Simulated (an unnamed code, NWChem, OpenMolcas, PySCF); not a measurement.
Timings for CH6FNSn: PBE, CCSD(T) and more

CH6FNSn (SMILES [CH3][SnH]([NH2])[F]) has 10 atoms, and is taken here as neutral and with spin multiplicity 1. A run at the CCSD(T)/def2-SVP level (98 basis functions) needed 53 s in the unnamed code, on 1 thread of an Arm Neoverse V2.

Neighbour distances include: Sn–F 1.93 Å, Sn–N 2.00 Å, Sn–C 2.12 Å, Sn–H 1.70 Å. Single points, computed with the unnamed code. Settings: def2-SVP (98 functions); core potential. Each one ran with 1 thread of an Arm Neoverse V2.

Method    Energy (hartree)  Correlation energy (hartree)  HOMO–LUMO gap (eV)  Wall time  Notes
PBE       −410.24318        –                             5.12                8.7 s
revPBE    −410.45156        –                             5.15                8.7 s
r²SCAN    −410.45247        –                             5.83                18 s
HF        −408.46155        –                             14.35               3.9 s
BHLYP     −410.30263        –                             9.80                12 s
PBE0      −410.26918        –                             7.59                11 s
ωB97M-V   −410.34162        –                             11.78               98 s
PBE-QIDH  −409.92486        –                             –                   15 s       7 frozen orbitals
MP2       −409.08427        −0.62273                      –                   4.8 s      7 frozen orbitals
RPA@PBE   −409.41201        −0.99936                      –                   19 s       7 frozen orbitals
CCSD(T)   −409.13793        −0.67639                      –                   53 s       7 frozen orbitals

On like hardware and at like settings, PBE-QIDH took about 1.7 times as long as PBE, MP2 about 0.55 times and RPA@PBE about 2.1 times. A ratio under one can come from fewer iterations or a quieter host. No ratio to PBE is drawn for CCSD(T), since the runs differ in settings. MP2 gives 92 % of the correlation energy of CCSD(T).

The geometry is the same as above. Single points, computed with PySCF 2.14.0.

Method   Basis                    Energy (hartree)  Correlation energy (hartree)  HOMO–LUMO gap (eV)  Dipole (D)  Hardware                                                Notes
PBE      def2-SVP (98 functions)  −410.24318        –                             5.12                3.78        1 thread, Arm Neoverse V1                               core potential
r²SCAN   def2-SVP (98 functions)  −410.45246        –                             5.83                3.95        1 thread, Arm Neoverse V1                               core potential
HF       def2-SVP (98 functions)  −408.46155        –                             14.35               4.46        1 thread, Intel Xeon at 2.5 GHz (Skylake/Cascade Lake)  core potential; also forces
B3LYP    def2-SVP (98 functions)  −410.54681        –                             6.95                3.96        1 thread, Arm Neoverse V1                               core potential
B2PLYP   def2-SVP (98 functions)  −410.01565        –                             –                   –           1 thread, Arm Neoverse V1                               7 frozen orbitals; core potential
MP2      3-21G (70 functions)     −6190.88839       −0.36932                      –                   –           1 thread, Intel Xeon at 2.5 GHz (Skylake/Cascade Lake)  21 frozen orbitals; also forces
CCSD(T)  def2-SVP (98 functions)  −409.13793        −0.67639                      –                   –           1 thread, Arm Neoverse V1                               7 frozen orbitals; core potential

The geometry is the same as above. Single points, run with OpenMolcas 26.06. Settings: def2-SVP (98 functions); core potential. Hardware for each run: 1 thread of an AMD EPYC 7R43 (Zen 3).

Method   Energy (hartree)  Correlation energy (hartree)  HOMO–LUMO gap (eV)  Dipole (D)  Notes
PBE      −410.24318        –                             5.12                3.78        also forces
r²SCAN   −410.45241        –                             5.83                3.95        also forces
HF       −408.46155        –                             14.35               4.46        also forces
PBE0     −410.26918        –                             7.59                4.03        also forces
B2PLYP   −410.01565        –                             –                   –           7 frozen orbitals
MP2      −409.08427        −0.62273                      –                   –           7 frozen orbitals
CCSD(T)  −409.13793        −0.67639                      –                   –           7 frozen orbitals; Cholesky decomposition

On like hardware and at like settings, r²SCAN took about as long as PBE, and PBE0 about as long. No ratio to PBE is drawn for B2PLYP, MP2 or CCSD(T), since the runs differ in settings.

The geometry is the same as above. Single points, run with NWChem 7.3.0. Settings: def2-SVP (98 functions); core potential. Each run used 1 thread of an Intel Xeon 6975P-C (Granite Rapids).

Method   Energy (hartree)  Correlation energy (hartree)  HOMO–LUMO gap (eV)  Dipole (D)  Notes
PBE      −410.24318        –                             5.12                3.78        also forces
HF       −408.46155        –                             14.35               4.46        also forces
PBE0     −410.26918        –                             7.59                4.03        also forces
MP2      −409.08427        −0.62273                      –                   –           7 frozen orbitals; also forces
CCSD(T)  −409.13793        −0.67639                      –                   –           7 frozen orbitals

At the same numerical settings on the same kind of machine, PBE0 took about as long as PBE. No ratio to PBE is drawn for MP2 or CCSD(T), since the runs differ in settings. MP2 gives 92 % of the correlation energy of CCSD(T).

The CCSD(T)/def2-SVP (unnamed code) run was launched with:
    dft run run.yaml --threads 1 --pin off --max-ram 3480MiB --events-out events.jsonl --progress --plain --runs-dir runs

Each time is the wall time of a single run on a host shared with other jobs, which makes it rough. The unnamed code was a development build of December 2026, and later builds may differ in speed. Unless noted, its times include a search for a lower state from other starts. Results belong to these settings; their convergence is not shown here.
